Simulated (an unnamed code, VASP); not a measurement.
Timings for Ca32HO32: PBEsol and HSE06

The system is a supercell of composition Ca32HO32 with a charge of +1 per cell. A run at the HSE06 level (65 atoms, 1×1×1 shifted k mesh) took 18 min in VASP, with 4 MPI ranks on an Intel Xeon Platinum 8559C (Emerald Rapids).

Cell: 65 atoms, edges of 9.535 Å, angles of 90°, 13.34 Å³ per atom. Single points with forces and stress, computed with VASP 6.6.1. Settings: plane waves to 520 eV with PAW (Ca_sv, H, O); a 1×1×1 shifted k mesh; no spin polarisation; symmetry off.

Method  Largest force (eV/Å)  Wall time  Hardware                                                 Notes
PBEsol  0.138                 39 min     1 MPI rank, AMD EPYC 7R13 (Zen 3)
HSE06   0.773                 18 min     4 MPI ranks, Intel Xeon Platinum 8559C (Emerald Rapids)  PRECFOCK = Fast

No ratio is drawn from the two times, since the runs differ in hardware and settings. The time of HSE06 includes a first step with PBE, which took 2.5 min.

Starting cell: 65 atoms, edges of 9.535 Å, angles of 90°, 13.34 Å³ per atom. Its atoms' positions may differ from those above. Relaxation of the atoms, run with the unnamed code. Further output: populations and analysis of states. Settings: plane waves to 420 eV with PAW; a 1×1×1 shifted k mesh; no spin polarisation; symmetry off. HSE06 result: gap 5.97 eV.

Each step of the HSE06 (VASP) run was launched with:
    mpirun -np 4 vasp_std > vasp.out

Times are wall-clock times, each measured once on a host shared with other jobs, which makes it rough. Gaps lie between the cell's highest filled and lowest empty level on the k mesh. Results belong to these settings; their convergence is not shown here.
